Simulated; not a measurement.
# Mg4 at 2 levels of theory: results, times and hardware

Mg4 has 4 atoms, and is taken here with a charge of +1 and with spin multiplicity 4, which need not be its ground state. A geometry optimisation at the PBE0/def2-TZVP level (128 basis functions) took 34 s, on 4 threads of an Arm Neoverse V1.

Neighbour distances at the start: Mg–Mg 3.02 Å. Geometry optimisation, computed with an electronic-structure code. Settings: def2-TZVP (128 functions); unrestricted; no search from other starts. PBE0 took 34 s on 4 threads of an Arm Neoverse V1. Result: energy −799.62462 hartree.

The geometry is the same as at the start above. Single point with forces, run with an electronic-structure code. Settings: pcseg-2 (76 functions); unrestricted; no search from other starts. r²SCAN took 17 s on 4 threads of an Arm Neoverse V1. Result: energy −799.92705 hartree.

The PBE0/def2-TZVP run was launched with `dft run in.yaml --threads 4 --pin off --events-out ev --progress --plain --max-ram 3916MiB`.

Each time is the wall time of a single run on a shared host, where other jobs can slow it. The times of the program are those of a development build of December 2026. The results hold for the settings shown, and need not be converged.
